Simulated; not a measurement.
# Timings for Al9N9H26: PBE, PBE0 and more

Al9N9H26 has 44 atoms, and is taken here with a charge of −1 and with spin multiplicity 2. A run at the PBE0-D4/def2-TZVP level (768 basis functions) took 14 s, on one NVIDIA H100 GPU and 2 threads of an AMD EPYC 7R13 (Zen 3). Every run below took under a minute.

Neighbour distances: Al–Al 3.00 Å, Al–N 1.88 to 2.00 Å, Al–H 1.60 to 1.65 Å, N–H 1.03 to 1.04 Å. Single points, computed with an electronic-structure code. Settings: def2-TZVP (768 functions); unrestricted; no search from other starts; density fitting. Each one ran with one NVIDIA H100 GPU and 2 threads of an AMD EPYC 7R13 (Zen 3).
- BLYP-D4 (started from an earlier run): 13 s; energy −2691.36043 hartree
- PBE-D4 (started from an earlier run): 9.5 s; energy −2689.60423 hartree
- PBE0-D4: 14 s; energy −2689.85809 hartree

No ratio to PBE-D4 is drawn for PBE0-D4, since the runs differ in settings. The highest filled level lies above zero in at least one run, where the extra charge is then held only by the finite basis.

The PBE0-D4 run was launched with `dft run in.yaml --threads 2 --pin off --events-out ev --progress --plain --max-ram 32768MiB --backend cuda --devices 0, --max-vram 18GiB`.

Times are wall-clock times, each measured once on a host shared with other jobs, which makes it rough. Other jobs may have used the GPU too. The times of the program are those of a development build of December 2026. Results belong to these settings; their convergence is not shown here.
